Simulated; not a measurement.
# CH5FSeSi at 8 levels of theory: results, times and hardware

CH5FSeSi (SMILES FC[Se][SiH3]) has 9 atoms, and is taken here as neutral and with spin multiplicity 1. A run at the CCSD(T)/def2-TZVPP level (222 basis functions) took 82 s, on 4 threads of an AMD EPYC 7B13 (Zen 3). Every run below took under five minutes.

Neighbour distances include: Si–Se 2.28 Å, C–Se 1.95 Å, C–F 1.37 Å, Si–H 1.48 to 1.49 Å. Single points, run with an electronic-structure code. Hardware for each run: 4 threads of an AMD EPYC 7B13 (Zen 3).

| Method | Basis | Energy (hartree) | Correlation energy (hartree) | HOMO–LUMO gap (eV) | Dipole (D) | Wall time | Notes |
| --- | --- | --- | --- | --- | --- | --- | --- |
| PBE-D4 | def2-TZVPP (222 functions) | −2831.41966 | – | 4.79 | 1.25 | 1.8 s | also forces |
| r²SCAN-D4 | def2-TZVPP (222 functions) | −2831.97417 | – | 5.32 | 1.33 | 3.0 s | also forces |
| B3LYP-D4 | def2-TZVPP (222 functions) | −2832.15029 | – | 6.33 | 1.35 | 3.4 s | also forces |
| PBE0-D4 | def2-TZVPP (222 functions) | −2831.53135 | – | 6.79 | – | 2.3 s |  |
| ωB97X-V | def2-TZVPP (222 functions) | −2831.76580 | – | 11.11 | – | 4.9 s |  |
| B2PLYP | def2-TZVPP (222 functions) | −2831.48401 | – | – | – | 4.0 s | 16 frozen orbitals |
| MP2 | def2-QZVPP (423 functions) | −2830.30340 | −1.17055 | – | – | 15 s | 16 frozen orbitals |
| CCSD(T) | def2-TZVPP (222 functions) | −2829.95784 | −0.88763 | – | – | 82 s | 16 frozen orbitals |

On like hardware and at like settings, r²SCAN-D4/def2-TZVPP took about 1.7 times as long as PBE-D4/def2-TZVPP, and B3LYP-D4/def2-TZVPP about 1.9 times. No ratio to PBE-D4/def2-TZVPP is drawn for the other higher levels, since the runs differ in settings.

The CCSD(T)/def2-TZVPP run was launched with `dft run in.yaml --threads 4 --pin off --events-out ev --progress --plain --max-ram 10444MiB`.

Times are wall-clock times, each measured once on a host shared with other jobs, which makes it rough. The times of the program are those of a development build of December 2026. Unless noted, its times include a search for a lower state from other starts. Results belong to these settings; their convergence is not shown here.
